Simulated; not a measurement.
# What PBE and B2PLYP cost for TaBO

TaBO (SMILES O=[B][Ta]) has 3 atoms, and is taken here as neutral and with spin multiplicity 5, which need not be its ground state. A geometry optimisation at the B2PLYP/def2-TZVPP level (118 basis functions) took 58 s, on 2 threads of an Intel Xeon Platinum 8488C (Sapphire Rapids). Every run below took under a minute.

Neighbour distances at the start: Ta–B 2.22 Å, B–O 1.21 Å. Geometry optimisations, run with an electronic-structure code. Settings: def2-TZVPP (118 functions); unrestricted; core potential. Each one ran with 2 threads of an Intel Xeon Platinum 8488C (Sapphire Rapids).

| Method | Energy (hartree) | Dipole (D) | Wall time | Notes |
| --- | --- | --- | --- | --- |
| PBE-D4 | −156.94273 | 6.34 | 20 s |  |
| r²SCAN-D4 | −157.00788 | 6.49 | 44 s |  |
| B3LYP-D4 | −157.05135 | 6.57 | 20 s |  |
| B2PLYP | −156.83661 | – | 58 s | 2 frozen orbitals |

No ratio to PBE-D4 is drawn for r²SCAN-D4, B3LYP-D4 or B2PLYP, because of possibly different numbers of steps.

The B2PLYP run was launched with `dft run input.yaml --threads 2 --pin off --max-ram 5120MiB --backend cpu --events-out ev --progress --plain --runs-dir out`.

Each time is the wall time of a single run on a shared host, where other jobs can slow it. The times of the program are those of a development build of December 2026. Unless noted, its times include a search for a lower state from other starts. The results hold for the settings shown, and need not be converged.
